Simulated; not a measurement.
Timings for CuSn15Se16: PBE, HSE06 and more

The system is a supercell of composition CuSn15Se16 with a charge of +1 per cell. A run at the HSE06 level (32 atoms, 1×1×1 shifted k mesh) finished in 24 s, on one NVIDIA H100 GPU and 2 threads of an AMD EPYC 7R13 (Zen 3), building on an earlier run. Every run below took under a minute.

Cell: 32 atoms, edges of 11.812, 8.416 and 9.117 Å, angles of 90°, 28.32 Å³ per atom. Single points with forces, computed with an electronic-structure code. Settings: a 1×1×1 shifted k mesh; no spin polarisation. Hardware for each run: one NVIDIA H100 GPU and 2 threads of an AMD EPYC 7R13 (Zen 3).

Method  Basis                         Gap (eV)  Largest force (eV/Å)  Wall time  Notes
PBE     PAW (an earlier set), 550 eV  0.25      0.022                 4.4 s
r²SCAN  PAW (an earlier set), 500 eV  0.28      0.255                 6.1 s
HSE06   PAW (an earlier set), 420 eV  –         0.267                 24 s       started from an earlier run; also populations and analysis of states

No ratio to PBE is drawn for r²SCAN or HSE06, since the runs differ in settings. At one k point in this cell, the results of HSE06 may be off.

Times are wall-clock times, each measured once on a host shared with other jobs, which makes it rough. Other jobs may have used the GPU too. The times of the program are those of a development build of December 2026. Gaps lie between the cell's highest filled and lowest empty level on the k mesh. The 1×1×1 mesh is coarse, and a denser one would cost more. The results hold for the settings shown, and need not be converged.
